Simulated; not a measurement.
# Be4S4 at 8 levels of theory: results, times and hardware

Be4S4 has 8 atoms, and is taken here as neutral and with spin multiplicity 1. A run at the CCSD(T)/def2-SVP level (108 basis functions) needed 7.0 s, on 4 threads of an Arm Neoverse V1, building on an earlier run.

Neighbour distances: Be–S 1.91 Å. Single points, run with an electronic-structure code. Settings: no search from other starts. Each one ran with 4 threads of an Arm Neoverse V1.

| Method | Basis | Energy (hartree) | Correlation energy (hartree) | HOMO–LUMO gap (eV) | Wall time | Notes |
| --- | --- | --- | --- | --- | --- | --- |
| PBE-D4 | def2-TZVP (224 functions) | −1651.38763 | – | 3.48 | 3.5 s | started from an earlier run; also forces |
| r²SCAN-D4 | def2-TZVP (224 functions) | −1652.05115 | – | 3.98 | 7.0 s | started from an earlier run |
| HF | STO-3G (56 functions) | −1631.02445 | – | 10.83 | 0.40 s |  |
| B3LYP-D4 | def2-TZVP (224 functions) | −1652.29167 | – | 4.97 | 5.0 s | started from an earlier run |
| LC-ωPBE | def2-TZVP (224 functions) | −1651.63270 | – | 9.87 | 3.8 s | started from an earlier run |
| PBE0-D4 | def2-TZVP (224 functions) | −1651.54044 | – | 5.31 | 5.0 s | started from an earlier run |
| MP2 | def2-TZVP (224 functions) | −1650.04058 | −0.92185 | – | 3.5 s | 20 frozen orbitals; started from an earlier run |
| CCSD(T) | def2-SVP (108 functions) | −1649.16463 | −0.67198 | – | 7.0 s | 20 frozen orbitals; started from an earlier run |

No ratio to PBE-D4/def2-TZVP is drawn for the higher levels, since the runs differ in settings.

The CCSD(T)/def2-SVP run was launched with `dft run in.yaml --threads 4 --pin off --events-out ev --progress --plain --max-ram 4787MiB`.

Times are wall-clock times, each measured once on a shared host, where other jobs can slow it. The program was a development build of December 2026, and later builds may differ in speed. Results belong to these settings; their convergence is not shown here.
